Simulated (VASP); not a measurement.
# MoH4Cl: results and run times by method

The system is a crystal of composition MoH4Cl. A run at the r²SCAN level (6 atoms, 12×12×4 k mesh) finished in 6.5 min in VASP, with 1 MPI rank on an AMD EPYC (Zen 5). Every run below took under ten minutes.

Cell: 6 atoms, space group P4/mmm, edges of 2.751, 2.751 and 9.497 Å, angles of 90°, 11.98 Å³ per atom. Single points with forces and stress, computed with VASP 6.6.1. Settings: a 12×12×4 k mesh; no spin polarisation.
- PBE (plane waves to 500 eV with PAW (Cl, H, Mo_sv); also fields on a grid): 2.2 min with 1 MPI rank on an AMD EPYC (Zen 3); no gap, pressure 0.0 GPa, largest force 0.007 eV/Å
- r²SCAN (plane waves to 550 eV with PAW (Cl, H, Mo_sv)): 6.5 min with 1 MPI rank on an AMD EPYC (Zen 5); no gap, pressure −1.2 GPa, largest force 0.080 eV/Å

No cost ratio is given, since the runs differ in hardware and settings. The time of r²SCAN includes a first step with PBE, which took 88 s.

Each step of the r²SCAN run was launched with `mpirun -np 1 vasp_std > vasp.out`.

Each time is the wall time of a single run on a host shared with other jobs, which makes it rough. The results hold for the settings shown, and need not be converged.
